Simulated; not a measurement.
# Timings for C5H8S: PBE, CCSD(T) and more

C5H8S (SMILES C=CCSC=C) has 14 atoms, and is taken here as neutral and with spin multiplicity 1. A run at the CCSD(T)/def2-TZVPP level (309 basis functions) needed 3.8 s, on one NVIDIA H100 GPU and 2 threads of an AMD EPYC 7R13 (Zen 3). Every run below took under ten seconds.

Neighbour distances: C–S 1.74 to 1.81 Å, C–C 1.32 to 1.49 Å, C–H 1.08 to 1.09 Å. Single points, computed with an electronic-structure code. Each run used one NVIDIA H100 GPU and 2 threads of an AMD EPYC 7R13 (Zen 3).

| Method | Basis | Energy (hartree) | Correlation energy (hartree) | HOMO–LUMO gap (eV) | Dipole (D) | Wall time | Notes |
| --- | --- | --- | --- | --- | --- | --- | --- |
| PBE-D4 | def2-TZVPP (309 functions) | −593.14537 | – | 4.05 | 0.95 | 2.1 s | also forces |
| r²SCAN-D4 | def2-TZVPP (309 functions) | −593.42653 | – | 4.47 | 1.02 | 2.2 s | also forces |
| B3LYP-D4 | def2-TZVPP (309 functions) | −593.61939 | – | 5.71 | 0.97 | 2.7 s | also forces |
| PBE0-D4 | def2-TZVPP (309 functions) | −593.20055 | – | 6.15 | – | 2.2 s |  |
| ωB97X-V | def2-TZVPP (309 functions) | −593.45411 | – | 10.62 | – | 3.1 s |  |
| B2PLYP | def2-TZVPP (309 functions) | −593.26220 | – | – | – | 2.6 s | 10 frozen orbitals |
| MP2 | def2-QZVPP (595 functions) | −592.64628 | −1.06581 | – | – | 4.0 s | 10 frozen orbitals |
| CCSD(T) | def2-TZVPP (309 functions) | −592.66443 | −1.10396 | – | – | 3.8 s | 10 frozen orbitals |

No ratio to PBE-D4/def2-TZVPP is drawn for the higher levels, because of different settings or a GPU on a shared host.

The CCSD(T)/def2-TZVPP run was launched with `dft run in.yaml --threads 2 --pin off --events-out ev --progress --plain --max-ram 20480MiB --backend cuda --devices 0, --max-vram 18GiB`.

Each time is the wall time of a single run on a shared host, where other jobs can slow it. Other jobs may have used the GPU too. The times of the program are those of a development build of December 2026. Unless noted, its times include a search for a lower state from other starts. The results hold for the settings shown, and need not be converged.
